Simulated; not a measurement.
# Pb3Se3: results and run times by method

Pb3Se3 has 6 atoms, and is taken here as neutral and with spin multiplicity 1. A run at the RPA@PBE/def2-TZVP level (294 basis functions) finished in 26 s, on 4 threads of an Arm Neoverse V2, building on an earlier run.

Neighbour distances: Pb–Pb 3.39 Å, Pb–Se 2.70 to 2.96 Å. Single points, computed with an electronic-structure code. Settings: def2-TZVP (294 functions); no search from other starts; core potential; started from an earlier run. Each one ran with 4 threads of an Arm Neoverse V2.

| Method | Energy (hartree) | Correlation energy (hartree) | HOMO–LUMO gap (eV) | Dipole (D) | Wall time | Notes |
| --- | --- | --- | --- | --- | --- | --- |
| PBE-D4 | −7782.64210 | – | 1.55 | – | 5.0 s |  |
| r²SCAN-D4 | −7783.84293 | – | 1.79 | – | 17 s |  |
| LC-ωPBE | −7782.63758 | – | 7.00 | – | 12 s |  |
| PBE0-D4 | −7782.76150 | – | 3.05 | 4.53 | 25 s | also forces |
| ωB97M-V | −7782.96426 | – | 6.46 | – | 49 s |  |
| MP2 | −7777.32587 | −2.01584 | – | – | 24 s | 39 frozen orbitals |
| RPA@PBE | −7777.84008 | −2.64863 | – | – | 26 s | 39 frozen orbitals |

No ratio to PBE-D4 is drawn for the higher levels, because of different settings or a start from an earlier run.

The RPA@PBE run was launched with `dft run in.yaml --threads 4 --pin off --events-out ev --progress --plain --max-ram 6963MiB`.

Each time is the wall time of a single run on a host shared with other jobs, which makes it rough. The times of the program are those of a development build of December 2026. Results belong to these settings; their convergence is not shown here.
